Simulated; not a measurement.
# What HF and r²SCAN cost for CBSe2

CBSe2 (SMILES [B-]1=C2[Se][Se+2]=12) has 4 atoms, and is taken here with a charge of +1 and with spin multiplicity 1. A run at the r²SCAN-D4/def2-SVP level (92 basis functions) finished in 2.6 s, on 2 threads of an Arm Neoverse V1. Every run below took under ten seconds.

Neighbour distances: Se–Se 2.32 Å, C–Se 1.87 to 2.28 Å, B–Se 1.91 Å, B–C 1.43 Å. Single points, run with an electronic-structure code. Each run used 2 threads of an Arm Neoverse V1.

| Method | Basis | Energy (hartree) | Wall time | Notes |
| --- | --- | --- | --- | --- |
| r²SCAN-D4 | def2-SVP (92 functions) | −4864.88416 | 2.6 s | no search from other starts |
| HF | STO-3G (46 functions) | −4808.42040 | 0.57 s |  |

No ratio is drawn from the two times, since the runs differ in settings.

The r²SCAN-D4/def2-SVP run was launched with `dft run input.yaml --threads 2 --pin off --max-ram 4350MiB --events-out events.jsonl --progress --plain --runs-dir runs`.

Times are wall-clock times, each measured once on a shared host, where other jobs can slow it. The program was a development build of December 2026, and later builds may differ in speed. Unless noted, its times include a search for a lower state from other starts. The results hold for the settings shown, and need not be converged.
